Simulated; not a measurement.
# C4H9BS: results and run times by method

C4H9BS (SMILES [BH2-]1[SH+]C2CCC12) has 15 atoms, and is taken here as neutral and with spin multiplicity 1. A run at the CCSD(T)/def2-SVP level (133 basis functions) finished in 30 s, on 2 threads of an AMD EPYC 7R43 (Zen 3).

Neighbour distances include: C–S 1.88 Å, B–S 2.25 Å, C–C 1.53 to 1.56 Å, B–C 1.61 Å. Single points, run with an electronic-structure code. Hardware for each run: 2 threads of an AMD EPYC 7R43 (Zen 3).

| Method | Basis | Energy (hartree) | Correlation energy (hartree) | Wall time | Notes |
| --- | --- | --- | --- | --- | --- |
| MP2 | def2-TZVPP (323 functions) | −579.90524 | −0.97303 | 14 s | 10 frozen orbitals |
| CCSD(T) | def2-SVP (133 functions) | −579.48851 | −0.88819 | 30 s | 10 frozen orbitals |

No ratio is drawn from the two times, since the runs differ in settings.

Another geometry was used too. Neighbour distances include: C–S 1.85 Å, B–S 2.12 Å, C–C 1.52 to 1.55 Å, B–C 1.62 Å. Single point, run with an electronic-structure code. Settings: def2-SVP (133 functions); no search from other starts. r²SCAN-D4 took 3.3 s on 2 threads of an AMD EPYC 7R43 (Zen 3). Result: energy −580.42227 hartree, HOMO–LUMO gap 5.48 eV.

The CCSD(T)/def2-SVP run was launched with `dft run input.yaml --threads 2 --pin off --max-ram 5220MiB --events-out events.jsonl --progress --plain --runs-dir runs`.

Times are wall-clock times, each measured once on a shared host, where other jobs can slow it. The program was a development build of December 2026, and later builds may differ in speed. Unless noted, its times include a search for a lower state from other starts. The results hold for the settings shown, and need not be converged.
